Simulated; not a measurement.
# The cost of calculations on C3H4FN

C3H4FN has 9 atoms, and is taken here with a charge of +1 and with spin multiplicity 2. A run at the r²SCAN50-D3(BJ)-ATM/def2-SVP level (90 basis functions) finished in 13 s, on 2 threads of an Arm Neoverse V2. Every run below took under a minute.

Neighbour distances: C–F 1.37 Å, C–N 1.28 to 1.49 Å, C–C 1.50 to 1.54 Å, C–H 1.09 Å. Single point, run with an electronic-structure code. Settings: def2-TZVP (179 functions); unrestricted. wPBEh took 4.9 s on 2 threads of an Arm Neoverse V2. Result: energy −270.71182 hartree.

Another geometry was used too. Neighbour distances: C–F 1.32 Å, C–N 1.23 to 1.43 Å, C–C 1.44 to 1.48 Å, C–H 1.04 to 1.05 Å. The geometry need not be a minimum. Single point with forces, run with an electronic-structure code. Settings: def2-SVP (90 functions); unrestricted; density fitting. r²SCAN50-D3(BJ)-ATM took 13 s on 2 threads of an Arm Neoverse V2. Result: energy −270.44440 hartree.

The r²SCAN50-D3(BJ)-ATM/def2-SVP run was launched with `dft run in.yaml --threads 2 --pin off --events-out ev --progress --plain --max-ram 4352MiB`.

Each time is the wall time of a single run on a shared host, where other jobs can slow it. The program was a development build of December 2026, and later builds may differ in speed. Unless noted, its times include a search for a lower state from other starts. The results hold for the settings shown, and need not be converged.
